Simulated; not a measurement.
# What HF and r²SCAN cost for CH6BGaS

CH6BGaS has 10 atoms, and is taken here as neutral and with spin multiplicity 1. A run at the r²SCAN-D4/def2-SVP level (108 basis functions) took 3.6 s, on 2 threads of an Arm Neoverse N1.

Neighbour distances include: C–S 1.82 Å, B–S 1.78 Å, Ga–H 1.88 Å, C–H 1.08 to 1.09 Å. No bond of normal length joins CH5BS and GaH, which come within 2.66 Å. Single points, computed with an electronic-structure code. Hardware for each run: 2 threads of an Arm Neoverse N1.
- r²SCAN-D4 (def2-SVP, 108 functions; no search from other starts): 3.6 s; energy −2389.06735 hartree
- HF (STO-3G, 43 functions): 1.8 s; energy −2359.21289 hartree

No ratio is drawn from the two times, since the runs differ in settings.

The r²SCAN-D4/def2-SVP run was launched with `dft run input.yaml --threads 2 --pin off --max-ram 4350MiB --events-out events.jsonl --progress --plain --runs-dir runs`.

Each time is the wall time of a single run on a host shared with other jobs, which makes it rough. The times of the program are those of a development build of December 2026. Unless noted, its times include a search for a lower state from other starts. The results hold for the settings shown, and need not be converged.
